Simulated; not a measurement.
C22H14S at 6 levels of theory: results, times and hardware

C22H14S (SMILES Sc1ccc(C#Cc2ccc(C#Cc3ccccc3)cc2)cc1) has 37 atoms, and is taken here as neutral and with spin multiplicity 1. A run at the RPA@PBE/def2-SVP level (396 basis functions) finished in 11 s, on one NVIDIA H100 GPU and 2 threads of an AMD EPYC 7R13 (Zen 3), building on an earlier run. Every run below took under a minute.

Neighbour distances: C–S 1.77 Å, C–C 1.22 to 1.43 Å, S–H 1.35 Å, C–H 1.09 Å. Single points, run with an electronic-structure code. Settings: no search from other starts; started from an earlier run. Hardware for each run: one NVIDIA H100 GPU and 2 threads of an AMD EPYC 7R13 (Zen 3).

Method     Basis                      Energy (hartree)  Correlation energy (hartree)  HOMO–LUMO gap (eV)  Wall time  Notes
PBE-D4     def2-SVP (396 functions)   −1242.93661       –                             3.00                11 s
r²SCAN-D4  def2-TZVP (803 functions)  −1244.66753       –                             3.28                12 s       density fitting
B3LYP-D4   def2-TZVP (803 functions)  −1245.27493       –                             4.35                12 s       density fitting
PBE0-D4    def2-SVP (396 functions)   −1243.03252       –                             4.69                11 s
MP2        def2-SVP (396 functions)   −1240.88831       −2.94742                      –                   11 s       27 frozen orbitals
RPA@PBE    def2-SVP (396 functions)   −1242.32901       −4.55003                      –                   11 s       27 frozen orbitals

No ratio to PBE-D4/def2-SVP is drawn for the higher levels, because of different settings or a start from an earlier run. A busy host probably lengthened the runs of PBE-D4/def2-SVP, B3LYP-D4/def2-TZVP and PBE0-D4/def2-SVP.

The RPA@PBE/def2-SVP run was launched with:
    dft run in.yaml --threads 2 --pin off --events-out ev --progress --plain --max-ram 32768MiB --backend cuda --devices 0, --max-vram 18GiB

Each time is the wall time of a single run on a shared host, where other jobs can slow it. Other jobs may have used the GPU too. The times of the program are those of a development build of December 2026. The results hold for the settings shown, and need not be converged.
